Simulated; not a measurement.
# What PBE and RPA@PBE cost for C32H12F4FeN8

C32H12F4FeN8 has 57 atoms, and is taken here as neutral and with spin multiplicity 3, which need not be its ground state. A run at the RPA@PBE/def2-SVP level (707 basis functions) took 45 s, on one NVIDIA H100 GPU and 4 threads of an AMD EPYC 7R13 (Zen 3), building on an earlier run. Every run below took under five minutes.

Neighbour distances include: Fe–N 1.93 Å, C–F 1.34 to 1.35 Å, C–N 1.32 to 1.39 Å, C–C 1.40 to 1.46 Å. Single points, computed with an electronic-structure code. Settings: unrestricted; no search from other starts. Each run used one NVIDIA H100 GPU and 4 threads of an AMD EPYC 7R13 (Zen 3).

| Method | Basis | Energy (hartree) | Correlation energy (hartree) | Wall time | Notes |
| --- | --- | --- | --- | --- | --- |
| PBE-D4 | def2-SVP (707 functions) | −3323.86786 | – | 13 s | density fitting; started from an earlier run |
| B97M-V | def2-SVP (707 functions) | −3325.86301 | – | 61 s | density fitting; started from an earlier run |
| r²SCAN-D4 | def2-SVP (707 functions) | −3325.25318 | – | 33 s | density fitting; started from an earlier run; also forces |
| HF | 6-31G (447 functions) | −3313.73488 | – | 30 s | density fitting |
| B3LYP-D4 | 6-31G (447 functions) | −3327.42084 | – | 27 s | density fitting |
| PBE0-D4 | def2-SVP (707 functions) | −3323.89220 | – | 24 s | density fitting; started from an earlier run |
| MP2 | def2-SVP (707 functions) | −3319.08907 | −6.12637 | 78 s | 49 frozen orbitals; started from an earlier run |
| RPA@PBE | def2-SVP (707 functions) | −3322.07282 | −9.65326 | 45 s | 49 frozen orbitals; started from an earlier run |

No ratio to PBE-D4/def2-SVP is drawn for the higher levels, because of different settings or a start from an earlier run. ⟨S²⟩ of the unrestricted determinant reaches 6.16, against 2.00 for a pure spin state.

The RPA@PBE/def2-SVP run was launched with `dft run in.yaml --threads 4 --pin off --events-out ev --progress --plain --max-ram 66560MiB --backend cuda --devices 0, --max-vram 37GiB`.

Times are wall-clock times, each measured once on a host shared with other jobs, which makes it rough. Other jobs may have used the GPU too. The times of the program are those of a development build of December 2026. Results belong to these settings; their convergence is not shown here.
